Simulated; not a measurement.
# How long does B3LYP take for GaSiN2H5SO?

GaSiN2H5SO has 11 atoms, and is taken here with a charge of −1 and with spin multiplicity 2. A run at the B3LYP/aug-pcseg-2 level (412 basis functions) needed 46 s, on one NVIDIA H100 GPU and 2 threads of an AMD EPYC 7R13 (Zen 3). Every run below took under a minute.

Neighbour distances include: Ga–S 2.22 Å, Ga–Si 2.68 Å, Ga–N 1.84 Å, Si–S 2.16 Å. Single points, computed with an electronic-structure code. Settings: unrestricted. Each one ran with one NVIDIA H100 GPU and 2 threads of an AMD EPYC 7R13 (Zen 3).
- B3LYP (aug-pcseg-2, 412 functions): 46 s; energy −2800.72856 hartree
- ωB97X (cc-pVTZ, 271 functions): 16 s; energy −2800.56951 hartree

No cost ratio is given, since the runs differ in settings.

The B3LYP/aug-pcseg-2 run was launched with `dft run in.yaml --threads 2 --pin off --events-out ev --progress --plain --max-ram 32768MiB --backend cuda --devices 0, --max-vram 18GiB`.

Times are wall-clock times, each measured once on a shared host, where other jobs can slow it. Other jobs may have used the GPU too. The times of the program are those of a development build of December 2026. Unless noted, its times include a search for a lower state from other starts. Results belong to these settings; their convergence is not shown here.
